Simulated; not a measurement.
CH4OSi2: results and run times by method

CH4OSi2 has 8 atoms, and is taken here as neutral and with spin multiplicity 1. A run at the CCSD(T)/def2-TZVPP level (202 basis functions) needed 83 s, on 2 threads of an Arm Neoverse V1. Every run below took under five minutes.

Neighbour distances: Si–Si 2.30 Å, Si–C 1.93 Å, C–O 1.13 Å, Si–H 1.49 to 1.52 Å. Single points, run with an electronic-structure code. Settings: def2-TZVPP (202 functions). Each run used 2 threads of an Arm Neoverse V1.

Method     Energy (hartree)  Correlation energy (hartree)  HOMO–LUMO gap (eV)  Wall time  Notes
PBE-D4     −694.28647        –                             –                   3.1 s
r²SCAN-D4  −694.59112        –                             –                   6.5 s
B3LYP-D4   −694.75701        –                             –                   3.3 s
PBE0-D4    −694.33047        –                             3.40                3.8 s
ωB97M-V    −694.61231        –                             –                   12 s
CCSD(T)    −693.58773        −0.69266                      –                   83 s       12 frozen orbitals

With matching settings and hardware, r²SCAN-D4 took about 2.1 times as long as PBE-D4, ωB97M-V about 3.9 times and CCSD(T) about 27 times.

The CCSD(T) run was launched with:
    dft run in.yaml --threads 2 --pin off --events-out ev --progress --plain --max-ram 4352MiB

Times are wall-clock times, each measured once on a host shared with other jobs, which makes it rough. The program was a development build of December 2026, and later builds may differ in speed. Unless noted, its times include a search for a lower state from other starts. Results belong to these settings; their convergence is not shown here.
